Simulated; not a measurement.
# MgCdO2: results and run times by method

The system is a periodic cell of composition MgCdO2. A run at the HSE06 level (64 atoms, 1×1×1 k mesh) finished in 4.5 min, on 7 threads of an Arm Neoverse V2.

Cell: 64 atoms, space group P1, edges of 8.977 Å, angles of 90°, 11.30 Å³ per atom. Single point with forces, populations and analysis of states, computed with an electronic-structure code. Settings: plane waves to 420 eV with PAW; a 1×1×1 k mesh; no spin polarisation. HSE06 took 4.5 min on 7 threads of an Arm Neoverse V2. Result: gap 1.93 eV, largest force 0.155 eV/Å.

Starting cell: 64 atoms, space group P1, edges of 8.905 Å, angles of 90°, 11.03 Å³ per atom. Relaxation of the atoms and part of the cell, run with an electronic-structure code. Further output: populations. Settings: plane waves to 420 eV with PAW; a 1×1×1 shifted k mesh; no spin polarisation. PBEsol took 38 s on 7 threads of an Arm Neoverse V2. Result: relaxed volume 11.30 Å³/atom, gap 3.36 eV.

Times are wall-clock times, each measured once on a host shared with other jobs, which makes it rough. The times of the program are those of a development build of December 2026. Gaps are read on the k mesh, which can miss the band edges. The 1×1×1 mesh is coarse, and a denser one would cost more. Results belong to these settings; their convergence is not shown here.
